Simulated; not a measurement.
The cost of calculations on Cs4Pb4Br9Cl3

The system is a periodic cell of composition Cs4Pb4Br9Cl3. A run at the HSE06 level (40 atoms, 1×1×1 k mesh) took 37 s, on one NVIDIA H100 GPU and 2 threads of an AMD EPYC 7R13 (Zen 3). Every run below took under a minute.

Cell: 40 atoms, space group P1, edges of 11.486 Å, angles of 90°, 37.88 Å³ per atom. Single point with forces, populations and analysis of states, computed with an electronic-structure code. Settings: plane waves to 420 eV with PAW; a 1×1×1 k mesh; no spin polarisation. HSE06 took 37 s on one NVIDIA H100 GPU and 2 threads of an AMD EPYC 7R13 (Zen 3). Result: gap 2.79 eV, largest force 0.369 eV/Å.

Starting cell: 40 atoms, space group P1, edges of 11.631 Å, angles of 90°, 39.34 Å³ per atom. Relaxation of the atoms and part of the cell, computed with an electronic-structure code. Further output: populations and fields on a grid. Settings: plane waves to 420 eV with PAW; a 1×1×1 shifted k mesh; no spin polarisation; symmetry off. PBEsol took 34 s on one NVIDIA H100 GPU and 2 threads of an AMD EPYC 7R13 (Zen 3). Result: relaxed volume 37.88 Å³/atom, gap 3.15 eV.

The HSE06 run was launched with:
    dft run in.yaml --threads 2 --pin off --max-ram 20900MiB --runs-dir r --events-out ev --progress --plain --backend cuda --devices 0, --max-vram 18GiB

Each time is the wall time of a single run on a shared host, where other jobs can slow it. Other jobs may have used the GPU too. The times of the program are those of a development build of December 2026. Gaps are read on the k mesh, which can miss the band edges. The results hold for the settings shown, and need not be converged.
